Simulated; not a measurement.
# What PBE and HSE06 cost for CdSi63C64

The system is a supercell of composition CdSi63C64 with a charge of −2 per cell. A run at the HSE06 level (128 atoms, 1×1×1 shifted k mesh) finished in 33 s, on one NVIDIA H100 GPU and 4 threads of an AMD EPYC 7R13 (Zen 3), building on an earlier run. Every run below took under a minute.

Cell: 128 atoms, edges of 12.388 Å, angles of 60°, 10.50 Å³ per atom. Single points with forces, run with an electronic-structure code. Settings: no spin polarisation. Hardware for each run: one NVIDIA H100 GPU and 4 threads of an AMD EPYC 7R13 (Zen 3).
- PBE (plane waves to 420 eV with PAW (an earlier set); 2×2×2 shifted mesh; started from an earlier run; also populations and analysis of states): 14 s; gap 0.91 eV, largest force 0.127 eV/Å
- r²SCAN (plane waves to 500 eV with PAW (an earlier set); 2×2×2 shifted mesh): 5.8 s; gap 1.19 eV, largest force 0.110 eV/Å
- HSE06 (plane waves to 420 eV with PAW (an earlier set); 1×1×1 shifted mesh; started from an earlier run; also populations and analysis of states): 33 s; gap 1.73 eV, largest force 0.105 eV/Å

No ratio to PBE is drawn for r²SCAN or HSE06, since the runs differ in settings.

Each time is the wall time of a single run on a host shared with other jobs, which makes it rough. Other jobs may have used the GPU too. The times of the program are those of a development build of December 2026. Gaps lie between the cell's highest filled and lowest empty level on the k mesh. The results hold for the settings shown, and need not be converged.
